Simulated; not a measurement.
# How long does CCSD(T) take for C3Nb3?

C3Nb3 has 6 atoms, and is taken here as neutral and with spin multiplicity 2. A run at the CCSD(T)/def2-SVP level (135 basis functions) needed 4.8 min, on 4 threads of an Arm Neoverse V2, building on an earlier run. Every run below took under five minutes.

Neighbour distances: Nb–Nb 2.15 to 2.82 Å, Nb–C 1.98 to 2.43 Å, C–C 1.43 to 1.49 Å. Single points, run with an electronic-structure code. Settings: unrestricted; no search from other starts. Hardware for each run: 4 threads of an Arm Neoverse V2.

| Method | Basis | Energy (hartree) | Correlation energy (hartree) | Dipole (D) | Wall time | Notes |
| --- | --- | --- | --- | --- | --- | --- |
| LDA | def2-TZVP (213 functions) | −283.69395 | – | – | 3.5 s | core potential; started from an earlier run |
| PBE-D4 | def2-TZVP (213 functions) | −284.97927 | – | 5.14 | 9.5 s | core potential; started from an earlier run; also forces |
| B97M-V | def2-TZVP (213 functions) | −285.02453 | – | – | 41 s | core potential; started from an earlier run |
| r²SCAN-D4 | def2-TZVP (213 functions) | −285.03639 | – | – | 43 s | core potential; started from an earlier run |
| HF | STO-3G (96 functions) | −11259.87940 | – | – | 8.5 s |  |
| PBE0-D4 | def2-TZVP (213 functions) | −284.82723 | – | – | 28 s | core potential; started from an earlier run |
| ωB97X-V | def2-TZVP (213 functions) | −284.77176 | – | – | 93 s | core potential; started from an earlier run |
| MP2 | def2-TZVP (213 functions) | −283.94777 | −1.56494 | – | 9.0 s | 3 frozen orbitals; core potential; started from an earlier run |
| CCSD(T) | def2-SVP (135 functions) | −283.58250 | −1.38536 | – | 4.8 min | 3 frozen orbitals; core potential; started from an earlier run |

No ratio to PBE-D4/def2-TZVP is drawn for the higher levels, since the runs differ in settings. ⟨S²⟩ of the unrestricted determinant reaches 3.78, against 0.75 for a pure spin state. The T1 diagnostic reaches 0.093, so coupled cluster is less dependable here than usual.

The CCSD(T)/def2-SVP run was launched with `dft run in.yaml --threads 4 --pin off --events-out ev --progress --plain --max-ram 4787MiB`.

Each time is the wall time of a single run on a host shared with other jobs, which makes it rough. The program was a development build of December 2026, and later builds may differ in speed. The results hold for the settings shown, and need not be converged.
